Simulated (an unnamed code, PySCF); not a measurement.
# Si2NH5F2 at 6 levels of theory: results, times and hardware

Si2NH5F2 (SMILES N[SiH2][SiH](F)F) has 10 atoms, and is taken here as neutral and with spin multiplicity 1. An NMR calculation at the B3LYP/pcSseg-2 level (264 basis functions) needed 24 s in PySCF, on 1 thread of an Arm Neoverse V1.

Neighbour distances include: Si–Si 2.34 Å, Si–F 1.62 Å, Si–N 1.73 Å, Si–H 1.49 to 1.50 Å. NMR calculations, run with PySCF 2.14.0 (with in-house routines). Settings: pcSseg-2 (264 functions); density fitting. Hardware for each run: 1 thread of an Arm Neoverse V1.

| Method | Mean H shielding (ppm) | HOMO–LUMO gap (eV) | Wall time |
| --- | --- | --- | --- |
| BLYP | 28.27 | 4.71 | 32 s |
| PBE | 28.02 | 4.69 | 32 s |
| B3LYP | 28.36 | 6.44 | 24 s |
| PBE0 | 28.18 | 6.86 | 24 s |
| ωB97X-D | 28.34 | 10.50 | 33 s |

At the same numerical settings on the same kind of machine, PBE0 took about 0.76 times as long as PBE. A ratio under one can come from fewer iterations or a quieter host.

Another geometry was used too. Neighbour distances include: Si–Si 2.30 Å, Si–F 1.61 Å, Si–N 1.72 Å, Si–H 1.45 to 1.47 Å. Single point, run with the unnamed code. Settings: def2-SVP (103 functions); no search from other starts. r²SCAN-D4 result: energy −836.00505 hartree, HOMO–LUMO gap 4.94 eV.

The r²SCAN-D4/def2-SVP run was launched with `dft run input.yaml --threads 2 --pin off --max-ram 4350MiB --events-out events.jsonl --progress --plain --runs-dir runs`.

Each time is the wall time of a single run on a host shared with other jobs, which makes it rough. Results belong to these settings; their convergence is not shown here.
